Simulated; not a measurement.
# What HF and r²SCAN cost for C2H5B2Na

C2H5B2Na has 10 atoms, and is taken here as neutral and with spin multiplicity 1. A run at the r²SCAN-D4/def2-SVP level (96 basis functions) finished in 2.0 s, on 2 threads of an Arm Neoverse V1.

Neighbour distances include: Na–C 2.41 to 2.82 Å, Na–B 2.67 to 2.70 Å, C–C 1.42 Å, B–C 1.39 to 1.66 Å. Single points, run with an electronic-structure code. Each run used 2 threads of an Arm Neoverse V1.
- r²SCAN-D4 (def2-SVP, 96 functions; no search from other starts): 2.0 s; energy −290.79209 hartree
- HF (STO-3G, 34 functions): 0.14 s; energy −286.06800 hartree

No ratio is drawn from the two times, since the runs differ in settings.

The r²SCAN-D4/def2-SVP run was launched with `dft run input.yaml --threads 2 --pin off --max-ram 4350MiB --events-out events.jsonl --progress --plain --runs-dir runs`.

Each time is the wall time of a single run on a shared host, where other jobs can slow it. The program was a development build of December 2026, and later builds may differ in speed. Unless noted, its times include a search for a lower state from other starts. Results belong to these settings; their convergence is not shown here.
